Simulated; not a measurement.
# The cost of calculations on LiLaTe2

The system is a crystal of composition LiLaTe2. A run at the HSE06 level (8 atoms, 4×4×4 k mesh) needed 2.6 min, on one NVIDIA H100 GPU and 2 threads of an AMD EPYC 7R13 (Zen 3).

Cell: 8 atoms, space group I4_1/amd, edges of 7.833 Å, angles of 131.8°, 131.8° and 70.6°, 32.72 Å³ per atom. Single points with forces, stress and bands on a path, run with an electronic-structure code. Settings: no spin polarisation.
- PBE (plane waves to 420 eV with PAW; 6×6×6 mesh): 26 s on 2 threads of an AMD EPYC 7R13 (Zen 3); gap 1.30 eV, pressure −0.1 GPa, largest force 0.018 eV/Å
- r²SCAN (plane waves to 500 eV with PAW; 6×6×6 mesh): 31 s on 2 threads of an AMD EPYC 7R13 (Zen 3); gap 1.62 eV, pressure 0.0 GPa, largest force 0.000 eV/Å
- HSE06 (plane waves to 420 eV with PAW; 4×4×4 mesh): 2.6 min on one NVIDIA H100 GPU and 2 threads of an AMD EPYC 7R13 (Zen 3); gap 1.86 eV, pressure −0.5 GPa, largest force 0.021 eV/Å
- PBE0 (plane waves to 420 eV with PAW; 4×4×4 mesh): 2.8 min on one NVIDIA H100 GPU and 2 threads of an AMD EPYC 7R13 (Zen 3); gap 2.50 eV, pressure −0.5 GPa, largest force 0.018 eV/Å

No ratio to PBE is drawn for r²SCAN, HSE06 or PBE0, since the runs differ in hardware or settings.

Starting cell: 8 atoms, space group I4_1/amd, edges of 7.674 Å, angles of 131.5°, 131.5° and 71.1°, 31.06 Å³ per atom. Relaxation of cell and atoms, run with an electronic-structure code. Settings: plane waves to 500 eV with PAW; a 6×6×6 k mesh; no spin polarisation. r²SCAN+rVV10 took 80 s on 4 threads of an Arm Neoverse V2. Result: relaxed volume 32.07 Å³/atom, gap 1.54 eV.

The r²SCAN+rVV10 run was launched with `dft run input.yaml --threads 4 --pin off --max-ram 4608MiB --backend cpu --events-out ev --progress --plain --runs-dir out`.

Times are wall-clock times, each measured once on a shared host, where other jobs can slow it. Other jobs may have used the GPU too. The times of the program are those of a development build of December 2026. Gaps are read on the k mesh, which can miss the band edges. The results hold for the settings shown, and need not be converged.
